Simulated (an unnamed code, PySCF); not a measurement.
What PBE and CCSD(T) cost for Si2AsH7

Si2AsH7 has 10 atoms, and is taken here as neutral and with spin multiplicity 1. A run at the CCSD(T)/def2-TZVPP level (230 basis functions) took 51 s in the unnamed code, on 8 threads of an Arm Neoverse V1.

Neighbour distances: Si–As 2.37 Å, Si–Si 2.34 Å, As–H 1.52 Å, Si–H 1.49 Å. The geometry need not be a minimum. Single points, computed with the unnamed code. Each one ran with 8 threads of an Arm Neoverse V1.

Method     Basis                       Energy (hartree)  Correlation energy (hartree)  HOMO–LUMO gap (eV)  Wall time  Notes
LDA        def2-TZVPP (230 functions)  −2813.40498       –                             –                   0.75 s
PBE-D4     def2-TZVPP (230 functions)  −2818.43889       –                             –                   1.1 s
B97M-V     def2-TZVPP (230 functions)  −2818.52294       –                             –                   4.6 s
r²SCAN-D4  def2-TZVPP (230 functions)  −2819.01836       –                             –                   2.4 s
B3LYP-D4   def2-TZVPP (230 functions)  −2819.18906       –                             –                   1.6 s
PBE0-D4    def2-TZVPP (230 functions)  −2818.56792       –                             7.22                1.8 s
ωB97M-V    def2-TZVPP (230 functions)  −2818.88595       –                             –                   4.9 s
PBE-QIDH   def2-TZVPP (230 functions)  −2818.06638       –                             –                   2.8 s      19 frozen orbitals
MP2        def2-QZVPP (439 functions)  −2817.05625       −0.83566                      –                   11 s       19 frozen orbitals
RPA@PBE    def2-TZVPP (230 functions)  −2817.06824       −0.96851                      –                   2.3 s      19 frozen orbitals
CCSD(T)    def2-TZVPP (230 functions)  −2816.76731       −0.60989                      –                   51 s       19 frozen orbitals

On like hardware and at like settings, PBE-QIDH/def2-TZVPP took about 2.4 times as long as PBE-D4/def2-TZVPP, RPA@PBE/def2-TZVPP about 2.0 times and CCSD(T)/def2-TZVPP about 44 times. No ratio to PBE-D4/def2-TZVPP is drawn for MP2/def2-QZVPP, since the runs differ in settings.

Another geometry was used too. Neighbour distances: Si–As 2.34 Å, Si–Si 2.32 Å, As–H 1.50 Å, Si–H 1.46 to 1.48 Å. Single points with forces, computed with PySCF 2.14.0. Hardware for each run: 1 thread of an Intel Xeon at 2.5 GHz (Skylake/Cascade Lake).

Method  Basis                   Energy (hartree)  Correlation energy (hartree)  HOMO–LUMO gap (eV)  Dipole (D)  Notes
PBE     cc-pVDZ (98 functions)  −2818.36725       –                             5.45                0.27
PBE0    cc-pVDZ (98 functions)  −2818.50331       –                             7.25                0.33
MP2     pcseg-1 (98 functions)  −2816.10915       −0.31291                      –                   –           19 frozen orbitals

With matching settings and hardware, PBE0/cc-pVDZ took about as long as PBE/cc-pVDZ. No ratio to PBE/cc-pVDZ is drawn for MP2/pcseg-1, since the runs differ in settings.

The CCSD(T)/def2-TZVPP run was launched with:
    dft run in.yaml --threads 8 --pin off --events-out ev --progress --plain --max-ram 19148MiB

Each time is the wall time of a single run on a host shared with other jobs, which makes it rough. The unnamed code was a development build of December 2026, and later builds may differ in speed. Unless noted, its times include a search for a lower state from other starts. The results hold for the settings shown, and need not be converged.
